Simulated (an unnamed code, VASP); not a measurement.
# TlSbO2 at 3 levels of theory: results, times and hardware

The system is a crystal of composition TlSbO2. A run at the r²SCAN level (8 atoms, 8×8×2 k mesh) needed 8.9 s in the unnamed code, on 2 threads of an Intel Xeon 6975P-C (Granite Rapids).

Cell: 8 atoms, space group P4/nmm, edges of 3.351, 3.351 and 13.332 Å, angles of 90°, 18.72 Å³ per atom. Single points with forces, stress and bands on a path, computed with the unnamed code. Settings: an 8×8×2 k mesh; no spin polarisation. Hardware for each run: 2 threads of an Intel Xeon 6975P-C (Granite Rapids).

| Method | Basis | Gap (eV) | Pressure (GPa) | Largest force (eV/Å) | Wall time |
| --- | --- | --- | --- | --- | --- |
| PBE | PAW, 420 eV | 1.51 | 3.5 | 0.516 | 3.9 s |
| r²SCAN | PAW, 500 eV | 1.78 | 0.0 | 0.003 | 8.9 s |

No ratio is drawn from the two times, since the runs differ in settings.

Starting cell: 8 atoms, space group P4/nmm, edges of 3.752, 3.753 and 10.739 Å, angles of 90°, 18.90 Å³ per atom. Relaxation of cell and atoms, computed with VASP 6.6.1. Settings: plane waves to 600 eV with PAW (O, Sb, Tl_d); a 6×6×2 k mesh; no spin polarisation; r²SCAN+rVV10. Result: relaxed volume 18.82 Å³/atom, gap 0.95 eV.

The r²SCAN run was launched with `dft run input.yaml --threads 2 --pin off --max-ram 3686MiB --backend cpu --events-out ev --progress --plain --runs-dir out`.

Times are wall-clock times, each measured once on a host shared with other jobs, which makes it rough. The times of the unnamed code are those of a development build of December 2026. Gaps are read on the k mesh, which can miss the band edges. Results belong to these settings; their convergence is not shown here.
